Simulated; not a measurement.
C3H10N2Si at 3 levels of theory: results, times and hardware

C3H10N2Si (SMILES CC=N[SiH2]NC) has 16 atoms, and is taken here as neutral and with spin multiplicity 1. A run at the CCSD(T)/def2-SVP level (138 basis functions) took 16 s, on 4 threads of an Arm Neoverse V2. Every run below took under a minute.

Neighbour distances include: Si–N 1.73 to 1.74 Å, C–N 1.26 to 1.45 Å, C–C 1.51 Å, Si–H 1.50 Å. Single points, run with an electronic-structure code. Each run used 4 threads of an Arm Neoverse V2.

Method   Basis                       Energy (hartree)  Correlation energy (hartree)  Wall time  Notes
MP2      def2-TZVPP (337 functions)  −518.42783        −1.04598                      5.7 s      10 frozen orbitals
CCSD(T)  def2-SVP (138 functions)    −517.96003        −0.94533                      16 s       10 frozen orbitals

No ratio is drawn from the two times, since the runs differ in settings.

Another geometry was used too. Neighbour distances include: Si–N 1.72 Å, C–N 1.25 to 1.44 Å, C–C 1.49 Å, Si–H 1.47 Å. Single point, run with an electronic-structure code. Settings: def2-SVP (138 functions); no search from other starts. r²SCAN-D4 took 1.4 s on 4 threads of an Arm Neoverse V2. Result: energy −518.91654 hartree.

The CCSD(T)/def2-SVP run was launched with:
    dft run input.yaml --threads 4 --pin off --max-ram 7830MiB --events-out events.jsonl --progress --plain --runs-dir runs

Times are wall-clock times, each measured once on a host shared with other jobs, which makes it rough. The program was a development build of December 2026, and later builds may differ in speed. Unless noted, its times include a search for a lower state from other starts. Results belong to these settings; their convergence is not shown here.
